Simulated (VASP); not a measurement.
# InAs2: results and run times by method

The system is a crystal of composition InAs2. A run at the r²SCAN level (6 atoms, 12×12×4 k mesh) finished in 13 min in VASP, with 1 MPI rank on an AMD EPYC (Zen 5).

Cell: 6 atoms, space group P6_3/mmc, edges of 3.625, 3.625 and 13.560 Å, angles of 90°, 90° and 120°, 25.73 Å³ per atom. Single points with forces and stress, run with VASP 6.6.1. Settings: a 12×12×4 k mesh; no spin polarisation. Each run used 1 MPI rank on an AMD EPYC (Zen 5).

| Method | Basis | Gap (eV) | Pressure (GPa) | Largest force (eV/Å) | Wall time |
| --- | --- | --- | --- | --- | --- |
| PBE | PAW (As, In_d), 520 eV | none | 0.1 | 0.054 | 3.4 min |
| r²SCAN | PAW (As, In_d), 550 eV | none | −1.3 | 0.299 | 13 min |

No cost ratio is given, since the runs differ in settings. The time of r²SCAN includes a first step with PBE, which took 2.9 min.

Each step of the r²SCAN run was launched with `mpirun -np 1 vasp_std > vasp.out`.

Each time is the wall time of a single run on a shared host, where other jobs can slow it. Results belong to these settings; their convergence is not shown here.
